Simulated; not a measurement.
# CaGa63N64: results and run times by method

The system is a supercell of composition CaGa63N64 with a charge of −1 per cell. A relaxation of the atoms at the HSE06 level (128 atoms, 1×1×1 k mesh) took 12 min, on 16 threads of an AMD EPYC 7R43 (Zen 3).

Starting cell: 128 atoms, edges of 12.760, 12.760 and 10.378 Å, angles of 90°, 90° and 120°, 11.43 Å³ per atom. Relaxation of the atoms, run with an electronic-structure code. Further output: field gradients. Settings: plane waves to 450 eV with PAW; a 1×1×1 k mesh; no spin polarisation. HSE06 took 12 min on 16 threads of an AMD EPYC 7R43 (Zen 3). Result: gap 3.14 eV.

Starting cell: 128 atoms, edges of 12.760, 12.760 and 10.378 Å, angles of 90°, 90° and 120°, 11.43 Å³ per atom. Its atoms' positions may differ from those above. Relaxation of the atoms, computed with an electronic-structure code. Further output: field gradients. Settings: plane waves to 450 eV with PAW; a 1×1×1 k mesh; no spin polarisation. PBE took 78 s on 16 threads of an AMD EPYC 7R43 (Zen 3). Result: gap 1.81 eV.

The HSE06 run was launched with `dft run input.yaml --threads 16 --pin off --max-ram 57344MiB --backend cpu --events-out ev --progress --plain --runs-dir out`.

Times are wall-clock times, each measured once on a shared host, where other jobs can slow it. The program was a development build of December 2026, and later builds may differ in speed. Gaps lie between the cell's highest filled and lowest empty level on the k mesh. Results belong to these settings; their convergence is not shown here.
